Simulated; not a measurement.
# Lu2CoCu: results and run times by method

The system is a crystal of composition Lu2CoCu. A relaxation of cell and atoms at the r²SCAN level (4 atoms, 12×12×12 k mesh) took 10 min, on 1 thread of an Arm Neoverse V2.

Starting cell: 4 atoms, space group Fm-3m, edges of 4.687 Å, angles of 60°, 18.20 Å³ per atom. Relaxations of cell and atoms, computed with an electronic-structure code. Further output: populations. Settings: a 12×12×12 k mesh; spin-polarised. Each one ran with 1 thread of an Arm Neoverse V2.

| Method | Basis | Relaxed volume (Å³/atom) | Gap (eV) | Net moment (μB) | Wall time |
| --- | --- | --- | --- | --- | --- |
| PBE | PAW, 420 eV | 18.40 | none | 0.26 | 4.1 min |
| r²SCAN | PAW, 500 eV | 18.32 | none | 0.56 | 10 min |

No ratio is drawn from the two times, since the runs differ in settings.

The r²SCAN run was launched with `dft run input.yaml --threads 1 --pin off --max-ram 2560MiB --backend cpu --events-out ev --progress --plain --runs-dir out`.

Times are wall-clock times, each measured once on a host shared with other jobs, which makes it rough. The times of the program are those of a development build of December 2026. With spin, its times can include a search for a lower state. Some runs may not have reached the lowest state. The results hold for the settings shown, and need not be converged.
